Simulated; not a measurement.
C2HBSn at 2 levels of theory: results, times and hardware

C2HBSn has 5 atoms, and is taken here as neutral and with spin multiplicity 1. A run at the r²SCAN-D4/def2-SVP level (73 basis functions) needed 2.2 s, on 1 thread of an Arm Neoverse V2. Every run below took under ten seconds.

Neighbour distances: Sn–C 2.06 Å, C–C 1.36 Å, B–C 1.49 to 1.56 Å, B–H 1.15 Å. Single points, run with an electronic-structure code. Hardware for each run: 1 thread of an Arm Neoverse V2.

Method     Basis                    Energy (hartree)  Wall time  Notes
r²SCAN-D4  def2-SVP (73 functions)  −315.74201        2.2 s      no search from other starts; core potential
HF         STO-3G (43 functions)    −6062.81025       0.76 s

No ratio is drawn from the two times, since the runs differ in settings.

The r²SCAN-D4/def2-SVP run was launched with:
    dft run input.yaml --threads 1 --pin off --max-ram 2610MiB --events-out events.jsonl --progress --plain --runs-dir runs

Each time is the wall time of a single run on a host shared with other jobs, which makes it rough. The program was a development build of December 2026, and later builds may differ in speed. Unless noted, its times include a search for a lower state from other starts. Results belong to these settings; their convergence is not shown here.
